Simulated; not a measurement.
# C4H6AlNO: results and run times by method

C4H6AlNO (SMILES [CH3][Al]([C]#N)[CH2]C=O) has 13 atoms, and is taken here as neutral and with spin multiplicity 1. A run at the CCSD(T)/def2-SVP level (132 basis functions) needed 72 s, on 2 threads of an AMD EPYC (Zen 3). Every run below took under five minutes.

Neighbour distances include: Al–C 1.94 to 1.98 Å, C–O 1.22 Å, C–N 1.18 Å, C–C 1.49 Å. Single points, run with an electronic-structure code. Each one ran with 2 threads of an AMD EPYC (Zen 3).

| Method | Basis | Energy (hartree) | Correlation energy (hartree) | Wall time | Notes |
| --- | --- | --- | --- | --- | --- |
| MP2 | def2-TZVPP (312 functions) | −527.47220 | −1.14240 | 32 s | 11 frozen orbitals |
| CCSD(T) | def2-SVP (132 functions) | −526.92614 | −1.01207 | 72 s | 11 frozen orbitals |

No ratio is drawn from the two times, since the runs differ in settings.

The CCSD(T)/def2-SVP run was launched with `dft run input.yaml --threads 2 --pin off --max-ram 5220MiB --events-out events.jsonl --progress --plain --runs-dir runs`.

Times are wall-clock times, each measured once on a shared host, where other jobs can slow it. The program was a development build of December 2026, and later builds may differ in speed. Unless noted, its times include a search for a lower state from other starts. Results belong to these settings; their convergence is not shown here.
